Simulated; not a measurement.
# How long does CCSD(T) take for C4H14N2Sn?

C4H14N2Sn (SMILES C[N](C)[SnH2][N](C)C) has 21 atoms, and is taken here as neutral and with spin multiplicity 1. A run at the CCSD(T)/def2-TZVPP level (432 basis functions) took 73 s, on one NVIDIA H100 GPU and 4 threads of an AMD EPYC 7R13 (Zen 3). Every run below took under five minutes.

Neighbour distances: Sn–N 2.01 to 2.03 Å, C–N 1.44 Å, Sn–H 1.71 to 1.72 Å, C–H 1.09 to 1.10 Å. Single points, run with an electronic-structure code. Settings: core potential. Each run used one NVIDIA H100 GPU and 4 threads of an AMD EPYC 7R13 (Zen 3).

| Method | Basis | Energy (hartree) | Correlation energy (hartree) | HOMO–LUMO gap (eV) | Dipole (D) | Wall time | Notes |
| --- | --- | --- | --- | --- | --- | --- | --- |
| LDA | def2-TZVPP (432 functions) | −481.94906 | – | 4.04 | – | 1.9 s |  |
| revPBE-D4 | def2-TZVPP (432 functions) | −484.72638 | – | 4.21 | – | 2.1 s |  |
| B97M-V | def2-TZVPP (432 functions) | −484.70802 | – | 4.66 | – | 5.5 s |  |
| r²SCAN-D4 | def2-TZVPP (432 functions) | −484.63706 | – | 4.72 | 0.40 | 3.2 s | also forces |
| HSE06-D4 | def2-TZVPP (432 functions) | −484.39062 | – | 5.47 | – | 7.5 s |  |
| PBE0-D4 | def2-TZVPP (432 functions) | −484.40961 | – | 6.23 | – | 2.8 s |  |
| ωB97X-V | def2-TZVPP (432 functions) | −484.62567 | – | 10.36 | – | 9.6 s |  |
| PBE-QIDH | def2-TZVPP (432 functions) | −484.16674 | – | – | – | 6.5 s | 10 frozen orbitals |
| MP2 | def2-QZVPP (844 functions) | −483.70081 | −1.75947 | – | – | 8.0 s | 10 frozen orbitals |
| RPA@PBE | def2-TZVPP (432 functions) | −484.21333 | −2.37525 | – | – | 3.2 s | 10 frozen orbitals |
| CCSD(T) | def2-TZVPP (432 functions) | −483.51525 | −1.58956 | – | – | 73 s | 10 frozen orbitals |

No ratio to LDA/def2-TZVPP is drawn for the higher levels, because of different settings or a GPU on a shared host.

The CCSD(T)/def2-TZVPP run was launched with `dft run in.yaml --threads 4 --pin off --events-out ev --progress --plain --max-ram 63488MiB --backend cuda --devices 0, --max-vram 37GiB`.

Times are wall-clock times, each measured once on a shared host, where other jobs can slow it. Other jobs may have used the GPU too. The times of the program are those of a development build of December 2026. Unless noted, its times include a search for a lower state from other starts. Results belong to these settings; their convergence is not shown here.
